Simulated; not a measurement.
# What PBE and PBE0 cost for CH3BF

CH3BF has 6 atoms, and is taken here with a charge of +1 and with spin multiplicity 1. A geometry optimisation at the PBE0-D4/def2-TZVP level (111 basis functions) needed 63 s, on 2 threads of an Arm Neoverse N1. Every run below took under five minutes.

Neighbour distances at the start: C–F 1.46 Å, B–C 1.45 Å, F–H 0.98 Å, B–H 1.23 Å. Geometry optimisation, computed with an electronic-structure code. Settings: def2-TZVP (111 functions). PBE0-D4 took 63 s on 2 threads of an Arm Neoverse N1. Result: energy −164.00965 hartree.

Neighbour distances at the start: C–F 1.25 Å, B–C 1.54 Å, F–H 0.91 Å, B–H 1.20 Å. Geometry optimisation, run with an electronic-structure code. Settings: def2-SVP (57 functions). PBE-D4 took 12 s on 2 threads of an Arm Neoverse N1. Result: energy −163.72004 hartree.

The PBE0-D4/def2-TZVP run was launched with `dft run in.yaml --threads 2 --pin off --events-out ev --progress --plain --max-ram 4352MiB`.

Each time is the wall time of a single run on a shared host, where other jobs can slow it. The times of the program are those of a development build of December 2026. Unless noted, its times include a search for a lower state from other starts. The results hold for the settings shown, and need not be converged.
